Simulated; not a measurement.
# The cost of calculations on CH4FN

CH4FN (SMILES NCF) has 7 atoms, and is taken here as neutral and with spin multiplicity 1. A run at the CCSD(T)/def2-TZVPP level (149 basis functions) finished in 13 s, on 2 threads of an Arm Neoverse V2. Every run below took under a minute.

Neighbour distances: C–F 1.41 Å, C–N 1.40 Å, N–H 1.01 Å, C–H 1.09 Å. Single points, computed with an electronic-structure code. Each run used 2 threads of an Arm Neoverse V2.

| Method | Basis | Energy (hartree) | Correlation energy (hartree) | HOMO–LUMO gap (eV) | Dipole (D) | Wall time | Notes |
| --- | --- | --- | --- | --- | --- | --- | --- |
| LDA | def2-TZVPP (149 functions) | −193.72570 | – | 6.81 | – | 0.55 s |  |
| BLYP-D4 | def2-TZVPP (149 functions) | −195.15058 | – | 6.56 | – | 0.85 s |  |
| B97M-V | def2-TZVPP (149 functions) | −195.14250 | – | 7.46 | – | 4.0 s |  |
| r²SCAN-D4 | def2-TZVPP (149 functions) | −195.09361 | – | 7.93 | 1.17 | 1.9 s | also forces |
| HSE06-D4 | def2-TZVPP (149 functions) | −194.97644 | – | 8.35 | – | 1.2 s |  |
| PBE0-D4 | def2-TZVPP (149 functions) | −194.98592 | – | 9.13 | – | 1.1 s |  |
| ωB97X-V | def2-TZVPP (149 functions) | −195.12772 | – | 13.54 | – | 3.1 s |  |
| B2PLYP | def2-TZVPP (149 functions) | −195.05722 | – | – | – | 1.8 s | 3 frozen orbitals |
| MP2 | def2-QZVPP (291 functions) | −194.86787 | −0.69205 | – | – | 6.0 s | 3 frozen orbitals |
| RPA@PBE | def2-TZVPP (149 functions) | −195.14368 | −1.01079 | – | – | 1.8 s | 3 frozen orbitals |
| CCSD(T) | def2-TZVPP (149 functions) | −194.84875 | −0.68202 | – | – | 13 s | 3 frozen orbitals |

With matching settings and hardware, B2PLYP/def2-TZVPP took about 0.45 times as long as B97M-V/def2-TZVPP, RPA@PBE/def2-TZVPP about 0.45 times and CCSD(T)/def2-TZVPP about 3.3 times. A ratio under one can come from fewer iterations or a quieter host. No ratio to B97M-V/def2-TZVPP is drawn for MP2/def2-QZVPP, since the runs differ in settings.

The CCSD(T)/def2-TZVPP run was launched with `dft run in.yaml --threads 2 --pin off --events-out ev --progress --plain --max-ram 4352MiB`.

Each time is the wall time of a single run on a host shared with other jobs, which makes it rough. The times of the program are those of a development build of December 2026. Unless noted, its times include a search for a lower state from other starts. The results hold for the settings shown, and need not be converged.
